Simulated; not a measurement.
# The cost of calculations on Ba3W2O9

The system is a periodic cell of composition Ba3W2O9. A run at the r²SCAN level (28 atoms, 3×3×3 k mesh) finished in 1.8 min, on 1 thread of an Arm Neoverse V1.

Cell: 28 atoms, space group R-3c, edges of 7.474 Å, angles of 85.3°, 14.77 Å³ per atom. Single points with forces, stress, populations and field gradients, computed with an electronic-structure code. Settings: a 3×3×3 k mesh. Each run used 1 thread of an Arm Neoverse V1.

| Method | Basis | Gap (eV) | Pressure (GPa) | Largest force (eV/Å) | Wall time | Notes |
| --- | --- | --- | --- | --- | --- | --- |
| PBE+SOC | fully relativistic PAW, 420 eV | 3.45 | 2.6 | 0.033 | 11 min | noncollinear spin |
| r²SCAN | PAW, 500 eV | 3.86 | −1.1 | 0.538 | 1.8 min | no spin polarisation; also fields on a grid |

No cost ratio is given, since the runs differ in settings.

The r²SCAN run was launched with `dft run input.yaml --threads 1 --pin off --max-ram 3072MiB --backend cpu --events-out ev --progress --plain --runs-dir out`.

Each time is the wall time of a single run on a host shared with other jobs, which makes it rough. The program was a development build of December 2026, and later builds may differ in speed. With spin, its times can include a search for a lower state. Gaps are read on the k mesh, which can miss the band edges. Results belong to these settings; their convergence is not shown here.
